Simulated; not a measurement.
# BGeSiH2O: results and run times by method

BGeSiH2O has 6 atoms, and is taken here with a charge of −1 and with spin multiplicity 1. A run at the r²SCAN-D4/def2-SVPD level (121 basis functions) took 1.4 s, on 2 threads of an Intel Xeon 6975P-C (Granite Rapids). Every run below took under ten seconds.

Neighbour distances include: Ge–Si 2.60 Å, Ge–O 1.94 Å, B–Ge 2.14 Å, Si–O 1.64 Å. No bond of normal length joins BGeSiHO and H, which come within 2.19 Å. Single points, computed with an electronic-structure code. Hardware for each run: 2 threads of an Intel Xeon 6975P-C (Granite Rapids).

| Method | Basis | Energy (hartree) | HOMO–LUMO gap (eV) | Wall time | Notes |
| --- | --- | --- | --- | --- | --- |
| r²SCAN-D4 | def2-SVPD (121 functions) | −2467.16743 | 1.17 | 1.4 s | no search from other starts |
| HF | STO-3G (39 functions) | −2436.27232 | – | 0.16 s |  |

No cost ratio is given, since the runs differ in settings. The highest filled level lies above zero in at least one run, where the extra charge is then held only by the finite basis.

The r²SCAN-D4/def2-SVPD run was launched with `dft run input.yaml --threads 2 --pin off --max-ram 4350MiB --events-out events.jsonl --progress --plain --runs-dir runs`.

Times are wall-clock times, each measured once on a shared host, where other jobs can slow it. The times of the program are those of a development build of December 2026. Unless noted, its times include a search for a lower state from other starts. Results belong to these settings; their convergence is not shown here.
